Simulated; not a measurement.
CH12O3Si4: results and run times by method

CH12O3Si4 has 20 atoms, and is taken here as neutral and with spin multiplicity 1. A run at the CCSD(T)/def2-TZVPP level (460 basis functions) finished in 14 s, on one NVIDIA H100 GPU and 11 threads of an AMD EPYC 7R13 (Zen 3).

Neighbour distances: Si–O 1.63 to 1.64 Å, Si–C 1.84 Å, Si–H 1.48 to 1.49 Å, C–H 1.09 Å. Single points, computed with an electronic-structure code. Hardware for each run: one NVIDIA H100 GPU and 11 threads of an AMD EPYC 7R13 (Zen 3).

Method     Basis                       Energy (hartree)  Correlation energy (hartree)  HOMO–LUMO gap (eV)  Wall time  Notes
LDA        def2-TZVPP (460 functions)  −1422.71376       –                             –                   3.8 s
PBE-D4     def2-TZVPP (460 functions)  −1428.50568       –                             –                   5.5 s
B97M-V     def2-TZVPP (460 functions)  −1429.06227       –                             –                   5.5 s
r²SCAN-D4  def2-TZVPP (460 functions)  −1429.18448       –                             –                   4.6 s
B3LYP-D4   def2-TZVPP (460 functions)  −1429.54955       –                             –                   3.9 s
PBE0-D4    def2-TZVPP (460 functions)  −1428.64281       –                             8.41                2.7 s
ωB97M-V    def2-TZVPP (460 functions)  −1429.23697       –                             –                   3.9 s
PBE-QIDH   def2-TZVPP (460 functions)  −1428.26742       –                             –                   3.9 s      24 frozen orbitals
MP2        def2-QZVPP (868 functions)  −1427.19492       −1.47135                      –                   6.5 s      24 frozen orbitals
RPA@PBE    def2-TZVPP (460 functions)  −1427.86978       −2.31420                      –                   3.9 s      24 frozen orbitals
CCSD(T)    def2-TZVPP (460 functions)  −1427.16835       −1.49685                      –                   14 s       24 frozen orbitals

No ratio to PBE-D4/def2-TZVPP is drawn for the higher levels, because of different settings or a GPU on a shared host.

The CCSD(T)/def2-TZVPP run was launched with:
    dft run in.yaml --threads 11 --pin off --events-out ev --progress --plain --max-ram 174080MiB --backend cuda --devices 0, --max-vram 75GiB

Each time is the wall time of a single run on a shared host, where other jobs can slow it. The program was a development build of December 2026, and later builds may differ in speed. Unless noted, its times include a search for a lower state from other starts. The results hold for the settings shown, and need not be converged.
